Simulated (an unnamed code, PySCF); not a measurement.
# How long does CCSD(T) take for C4H7NSi?

C4H7NSi (SMILES N[SiH]1C=CC=C1) has 13 atoms, and is taken here as neutral and with spin multiplicity 1. A run at the CCSD(T)/def2-SVP level (123 basis functions) took 7.5 s in the unnamed code, on 2 threads of an Intel Xeon 6975P-C (Granite Rapids).

Neighbour distances include: Si–N 1.73 Å, Si–C 1.88 to 1.89 Å, C–C 1.35 to 1.49 Å, Si–H 1.49 Å. Single points, run with the unnamed code. Each run used 2 threads of an Intel Xeon 6975P-C (Granite Rapids).

| Method | Basis | Energy (hartree) | Correlation energy (hartree) | HOMO–LUMO gap (eV) | Dipole (D) | Wall time | Notes |
| --- | --- | --- | --- | --- | --- | --- | --- |
| PBE0 | def2-SVPD (180 functions) | −500.26787 | – | 5.05 | 1.12 | 3.6 s | also forces |
| MP2 | def2-TZVPP (295 functions) | −499.98158 | −0.96158 | – | – | 8.1 s | 10 frozen orbitals |
| CCSD(T) | def2-SVP (123 functions) | −499.54498 | −0.86936 | – | – | 7.5 s | 10 frozen orbitals |

No ratio to PBE0/def2-SVPD is drawn for MP2/def2-TZVPP or CCSD(T)/def2-SVP, since the runs differ in settings.

Another geometry was used too. Neighbour distances include: Si–N 1.73 Å, Si–C 1.88 to 1.89 Å, C–C 1.35 to 1.49 Å, Si–H 1.50 Å. NMR calculations, computed with PySCF 2.14.0 (with in-house routines). Settings: pcSseg-1 (144 functions); density fitting. Each one ran with 1 thread of an Arm Neoverse V1.

| Method | Mean C shielding (ppm) | Mean H shielding (ppm) | HOMO–LUMO gap (eV) |
| --- | --- | --- | --- |
| PBE | 36.1 | 26.77 | 3.12 |
| B3LYP | 33.2 | 27.01 | 4.67 |

Another geometry was used too. Neighbour distances include: Si–N 1.73 Å, Si–C 1.89 to 1.90 Å, C–C 1.34 to 1.46 Å, Si–H 1.46 Å. Single point, run with the unnamed code. Settings: def2-SVP (123 functions); no search from other starts. r²SCAN-D4 took 1.4 s on 2 threads of an Intel Xeon 6975P-C (Granite Rapids). Result: energy −500.46911 hartree, HOMO–LUMO gap 3.40 eV.

The CCSD(T)/def2-SVP run was launched with `dft run input.yaml --threads 2 --pin off --max-ram 5220MiB --events-out events.jsonl --progress --plain --runs-dir runs`.

Each time is the wall time of a single run on a shared host, where other jobs can slow it. The unnamed code was a development build of December 2026, and later builds may differ in speed. Unless noted, its times include a search for a lower state from other starts. Results belong to these settings; their convergence is not shown here.
